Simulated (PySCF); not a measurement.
# Timings for C6H7NS: PW91 and PBE0

C6H7NS (SMILES SCc1ccccn1) has 15 atoms, and is taken here as neutral and with spin multiplicity 1. An NMR calculation at the PBE0/pcSseg-1 level (178 basis functions) took 27 s in PySCF, on 1 thread of an Arm Neoverse V1. Every run below took under a minute.

Neighbour distances include: C–S 1.84 Å, C–N 1.32 to 1.33 Å, C–C 1.38 to 1.49 Å, S–H 1.33 Å. NMR calculations with field gradients, computed with PySCF 2.14.0 (with in-house routines). Settings: pcSseg-1 (178 functions); density fitting. Each run used 1 thread of an Arm Neoverse V1.
- PW91 (also a triplet excitation): 39 s; mean C shielding 56.2 ppm, mean H shielding 25.87 ppm, HOMO–LUMO gap 3.71 eV
- PBE0: 27 s; mean C shielding 60.3 ppm, mean H shielding 25.83 ppm, HOMO–LUMO gap 5.86 eV

No ratio is drawn from the two times, since the runs differ in settings.

Times are wall-clock times, each measured once on a host shared with other jobs, which makes it rough. The results hold for the settings shown, and need not be converged.
